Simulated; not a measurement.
# C2Cl2F6Ge: results and run times by method

C2Cl2F6Ge has 11 atoms, and is taken here as neutral and with spin multiplicity 3, which need not be its ground state. A run at the PBE0-D4/def2-TZVP level (370 basis functions) finished in 65 s, on 4 threads of an Arm Neoverse V2. Every run below took under five minutes.

Neighbour distances: Ge–Cl 2.14 Å, Ge–C 2.00 Å, C–F 1.34 Å. Single points, run with an electronic-structure code. Settings: def2-TZVP (370 functions); unrestricted; no search from other starts. Each one ran with 4 threads of an Arm Neoverse V2.

| Method | Energy (hartree) | Wall time | Notes |
| --- | --- | --- | --- |
| PBE-D4 | −3671.57960 | 18 s | started from an earlier run |
| r²SCAN-D4 | −3672.54436 | 42 s | started from an earlier run |
| PBE0-D4 | −3671.66786 | 65 s |  |

No ratio to PBE-D4 is drawn for r²SCAN-D4 or PBE0-D4, because of different settings or a start from an earlier run.

The PBE0-D4 run was launched with `dft run in.yaml --threads 4 --pin off --events-out ev --progress --plain --max-ram 6963MiB`.

Each time is the wall time of a single run on a host shared with other jobs, which makes it rough. The program was a development build of December 2026, and later builds may differ in speed. The results hold for the settings shown, and need not be converged.
